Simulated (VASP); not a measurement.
# The cost of calculations on BSi16C14

The system is a supercell of composition BSi16C14 with a charge of −2 per cell. A run at the HSE06 level (31 atoms, 1×1×1 shifted k mesh) took 9.3 min in VASP, with 1 MPI rank on an AMD EPYC (Zen 5).

Cell: 31 atoms, edges of 6.188, 6.188 and 10.129 Å, angles of 90°, 90° and 120°, 10.83 Å³ per atom. Single points with forces, stress and populations, run with VASP 6.6.1. Settings: spin-polarised; total moment held.

| Method | Basis | k mesh | Largest force (eV/Å) | Net moment (μB) | Wall time | Hardware | Notes |
| --- | --- | --- | --- | --- | --- | --- | --- |
| PBE | PAW (B, C, Si), 520 eV | 1×1×1 | 4.258 | 1.00 | 2.4 min | 1 MPI rank, Intel Xeon Platinum 8481C (Sapphire Rapids) |  |
| r²SCAN | PAW (B, C, Si), 580 eV | 1×1×1 shifted | 0.205 | 1.00 | 5.5 min | 1 MPI rank, AMD EPYC (Zen 5) | symmetry off |
| HSE06 | PAW (B, C, Si), 520 eV | 1×1×1 shifted | 0.179 | 1.00 | 9.3 min | 1 MPI rank, AMD EPYC (Zen 5) | PRECFOCK = Fast; symmetry off; also field gradients |

No ratio to PBE is drawn for r²SCAN or HSE06, since the runs differ in hardware and settings. The times of r²SCAN and HSE06 include a first step with PBE, which took 2.0 min and 92 s.

Each step of the HSE06 run was launched with `mpirun -np 1 vasp_std > vasp.out`.

Times are wall-clock times, each measured once on a shared host, where other jobs can slow it. The 1×1×1 mesh is coarse, and a denser one would cost more. Results belong to these settings; their convergence is not shown here.
